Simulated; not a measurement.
# How long does HSE06 take for TaGa46N48?

The system is a supercell of composition TaGa46N48 with a charge of −1 per cell. A run at the HSE06 level (95 atoms, 1×1×1 shifted k mesh) took 31 s, on one NVIDIA H100 GPU and 4 threads of an AMD EPYC 7R13 (Zen 3). Every run below took under a minute.

Cell: 95 atoms, edges of 11.150, 11.150 and 10.487 Å, angles of 90°, 90° and 120°, 11.88 Å³ per atom. Single points with forces, run with an electronic-structure code. Settings: a 1×1×1 shifted k mesh; no spin polarisation. Each one ran with one NVIDIA H100 GPU and 4 threads of an AMD EPYC 7R13 (Zen 3).

| Method | Basis | Gap (eV) | Largest force (eV/Å) | Wall time |
| --- | --- | --- | --- | --- |
| r²SCAN | PAW (an earlier set), 500 eV | 1.65 | 0.268 | 3.2 s |
| HSE06 | PAW (an earlier set), 420 eV | 2.49 | 0.521 | 31 s |

No cost ratio is given, since the runs differ in settings.

Times are wall-clock times, each measured once on a shared host, where other jobs can slow it. Other jobs may have used the GPU too. The program was a development build of December 2026, and later builds may differ in speed. Gaps lie between the cell's highest filled and lowest empty level on the k mesh. Results belong to these settings; their convergence is not shown here.
